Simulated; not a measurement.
# Timings for NaTaSe2: PBE and r²SCAN

The system is a crystal of composition NaTaSe2. A run at the r²SCAN level (8 atoms, 12×12×4 k mesh) took 13 s, on 4 threads of an Intel Xeon Platinum 8259CL (Cascade Lake), building on an earlier run. Every run below took under a minute.

Cell: 8 atoms, space group P6_3/mmc, edges of 3.551, 3.551 and 15.071 Å, angles of 90°, 90° and 120°, 20.58 Å³ per atom. Single points, run with an electronic-structure code. Settings: no spin polarisation. Each one ran with 4 threads of an Intel Xeon Platinum 8259CL (Cascade Lake).
- PBE (plane waves to 420 eV with PAW; 6×6×1 mesh; also forces and stress): 1.3 s; gap 0.48 eV, pressure 0.0 GPa, largest force 0.012 eV/Å
- r²SCAN (plane waves to 500 eV with PAW; 12×12×4 mesh; started from an earlier run; also analysis of states): 13 s; gap 0.67 eV

No cost ratio is given, since the runs differ in settings.

The r²SCAN run was launched with `dft run input.yaml --threads 4 --pin off --max-ram 8192MiB --backend cpu --events-out ev --progress --plain --runs-dir out`.

Each time is the wall time of a single run on a shared host, where other jobs can slow it. The times of the program are those of a development build of December 2026. Gaps are read on the k mesh, which can miss the band edges. Results belong to these settings; their convergence is not shown here.
